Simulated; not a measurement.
# Timings for C3H4OS: wPBEh and r²SCAN50

C3H4OS has 9 atoms, and is taken here with a charge of −1 and with spin multiplicity 2. A run at the r²SCAN50/ANO-RCC-VTZP level (210 basis functions) needed 80 s, on 2 threads of an Arm Neoverse V1.

Neighbour distances: C–S 1.73 to 1.74 Å, C–O 1.29 Å, C–C 1.67 Å, C–H 0.86 to 1.17 Å. The geometry need not be a minimum. Single point with forces, computed with an electronic-structure code. Settings: ANO-RCC-VTZP (210 functions); restricted open-shell. r²SCAN50 took 80 s on 2 threads of an Arm Neoverse V1. Result: energy −590.98250 hartree.

Another geometry was used too. Neighbour distances: C–S 1.75 Å, C–O 1.21 Å, C–C 1.28 Å, C–H 1.06 to 1.14 Å. The geometry need not be a minimum. Single point with forces, computed with an electronic-structure code. Settings: def2-SVPD (142 functions); unrestricted; no search from other starts. wPBEh took 6.5 s on 2 threads of an Arm Neoverse V1. Result: energy −589.50407 hartree.

The r²SCAN50/ANO-RCC-VTZP run was launched with `dft run in.yaml --threads 2 --pin off --events-out ev --progress --plain --max-ram 4352MiB`.

Times are wall-clock times, each measured once on a host shared with other jobs, which makes it rough. The times of the program are those of a development build of December 2026. Unless noted, its times include a search for a lower state from other starts. Results belong to these settings; their convergence is not shown here.
